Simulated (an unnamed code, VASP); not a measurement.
# How long does HSE06 take for Si16O31F?

The system is a supercell of composition Si16O31F. A run at the HSE06 level (48 atoms, 1×1×1 k mesh) needed 15 min in VASP, on one NVIDIA H100 GPU and 4 MPI ranks on an AMD EPYC 7R13 (Zen 3).

Cell: 48 atoms, edges of 10.098 Å, angles of 119.6°, 119.6° and 90.7°, 15.27 Å³ per atom. Single points with forces, stress and populations, run with VASP 6.6.1. Settings: a 1×1×1 k mesh; spin-polarised; total moment held.
- PBE (plane waves to 520 eV with PAW (F, O, Si)): 5.8 min with 1 MPI rank on an AMD EPYC (Zen 5); pressure 0.3 GPa, largest force 0.190 eV/Å, net moment 1.00 μB
- r²SCAN (plane waves to 580 eV with PAW (F, O, Si)): 26 min with 1 MPI rank on an AMD EPYC 7R13 (Zen 3); pressure −4.1 GPa, largest force 0.404 eV/Å, net moment 1.00 μB
- HSE06 (plane waves to 520 eV with PAW (F, O, Si); PRECFOCK = Fast; also field gradients): 15 min on one NVIDIA H100 GPU and 4 MPI ranks on an AMD EPYC 7R13 (Zen 3); pressure −4.4 GPa, largest force 0.524 eV/Å, net moment 1.00 μB

No ratio to PBE is drawn for r²SCAN or HSE06, since the runs differ in hardware and settings. The times of r²SCAN and HSE06 include a first step with PBE, which took 8.9 min and 2.3 min. A busy host probably lengthened the run of r²SCAN.

The cell is the same as above. Single points with forces, run with the unnamed code. Settings: spin-polarised; total moment held. Hardware for each run: 8 threads of an AMD EPYC 9R45 (Zen 5).
- PBE (plane waves to 420 eV with PAW (an earlier set); 2×2×2 shifted mesh; started from an earlier run; also populations, field gradients and analysis of states): gap 1.76 eV, largest force 0.097 eV/Å, net moment 1.00 μB
- r²SCAN (plane waves to 500 eV with PAW (an earlier set); 1×1×1 mesh): gap 2.52 eV, largest force 0.569 eV/Å, net moment 1.00 μB
- HSE06 (plane waves to 420 eV with PAW (an earlier set); 1×1×1 mesh; started from an earlier run; also populations, field gradients and analysis of states): gap 3.13 eV, largest force 0.694 eV/Å, net moment 1.00 μB

No ratio to PBE is drawn for r²SCAN or HSE06, since the runs differ in settings.

Each step of the HSE06 (VASP) run was launched with `mpirun -np 4 vasp_std > vasp.out`.

Times are wall-clock times, each measured once on a shared host, where other jobs can slow it. Other jobs may have used the GPU too. Gaps lie between the cell's highest filled and lowest empty level on the k mesh. The 1×1×1 mesh is coarse, and a denser one would cost more. The results hold for the settings shown, and need not be converged.
